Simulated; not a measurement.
# How long does r²SCAN take for CH4FO2Si?

CH4FO2Si (SMILES O[CH]O[SiH2]F) has 9 atoms, and is taken here as neutral and with spin multiplicity 2. A run at the r²SCAN-D4/def2-SVP level (94 basis functions) took 2.2 s, on 2 threads of an Arm Neoverse V2. Every run below took under ten seconds.

Neighbour distances include: Si–F 1.60 Å, Si–O 1.62 Å, C–O 1.35 to 1.36 Å, Si–H 1.45 Å. Single points, computed with an electronic-structure code. Settings: unrestricted. Each one ran with 2 threads of an Arm Neoverse V2.

| Method | Basis | Energy (hartree) | Wall time | Notes |
| --- | --- | --- | --- | --- |
| r²SCAN-D4 | def2-SVP (94 functions) | −579.83628 | 2.2 s | no search from other starts |
| HF | STO-3G (33 functions) | −571.03810 | 0.14 s |  |

No ratio is drawn from the two times, since the runs differ in settings.

The r²SCAN-D4/def2-SVP run was launched with `dft run input.yaml --threads 2 --pin off --max-ram 4350MiB --events-out events.jsonl --progress --plain --runs-dir runs`.

Times are wall-clock times, each measured once on a shared host, where other jobs can slow it. The times of the program are those of a development build of December 2026. Unless noted, its times include a search for a lower state from other starts. The results hold for the settings shown, and need not be converged.
